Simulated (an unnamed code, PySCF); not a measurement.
# How long does PBE0 take for C5H2FN3?

C5H2FN3 (SMILES N#Cc1cc(F)cnn1) has 11 atoms, and is taken here as neutral and with spin multiplicity 1. An NMR calculation at the PBE0/pcSseg-1 level (163 basis functions) finished in 16 s in PySCF, on 1 thread of an Arm Neoverse V2.

Neighbour distances include: C–F 1.33 Å, N–N 1.29 Å, C–N 1.14 to 1.33 Å, C–C 1.38 to 1.42 Å. Single points, run with the unnamed code. Each one ran with 4 threads of an Arm Neoverse V1.
- r²SCAN-D4 (def2-SVP, 136 functions; no search from other starts): energy −455.17303 hartree
- HF (STO-3G, 47 functions): energy −447.35423 hartree

Another geometry was used too. Neighbour distances include: C–F 1.34 Å, N–N 1.29 Å, C–N 1.14 to 1.33 Å, C–C 1.38 to 1.42 Å. NMR calculation with field gradients, computed with PySCF 2.14.0 (with in-house routines). Settings: pcSseg-1 (163 functions); density fitting. PBE0 took 16 s on 1 thread of an Arm Neoverse V2. Result: mean C shielding 45.2 ppm, mean H shielding 23.05 ppm, HOMO–LUMO gap 5.07 eV.

The r²SCAN-D4/def2-SVP run was launched with `dft run input.yaml --threads 4 --pin off --max-ram 7830MiB --events-out events.jsonl --progress --plain --runs-dir runs`.

Times are wall-clock times, each measured once on a host shared with other jobs, which makes it rough. The unnamed code was a development build of December 2026. Results belong to these settings; their convergence is not shown here.
